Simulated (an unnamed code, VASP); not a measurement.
# Al2H: results and run times by method

The system is a crystal of composition Al2H. A run at the r²SCAN level (3 atoms, 12×12×8 k mesh) finished in 11 s in the unnamed code, on 1 thread of an Arm Neoverse V2.

Starting cell: 3 atoms, space group P-4m2, edges of 2.900, 2.900 and 4.420 Å, angles of 90°, 12.39 Å³ per atom. Relaxation of cell and atoms, computed with VASP 6.6.1. Settings: plane waves to 600 eV with PAW (Al, H); a 7×7×5 k mesh; no spin polarisation; PBE. Result: relaxed volume 12.61 Å³/atom, no gap.

Another cell: 3 atoms, space group P-4m2, edges of 2.839, 2.839 and 4.663 Å, angles of 90°, 12.53 Å³ per atom. Single point with forces and stress, run with the unnamed code. Settings: plane waves to 500 eV with PAW; a 12×12×8 k mesh; no spin polarisation. r²SCAN took 11 s on 1 thread of an Arm Neoverse V2. Result: no gap, pressure −2.7 GPa, largest force 0.054 eV/Å.

The r²SCAN run was launched with `dft run input.yaml --threads 1 --pin off --max-ram 2560MiB --backend cpu --events-out ev --progress --plain --runs-dir out`.

Times are wall-clock times, each measured once on a host shared with other jobs, which makes it rough. The times of the unnamed code are those of a development build of December 2026. Results belong to these settings; their convergence is not shown here.
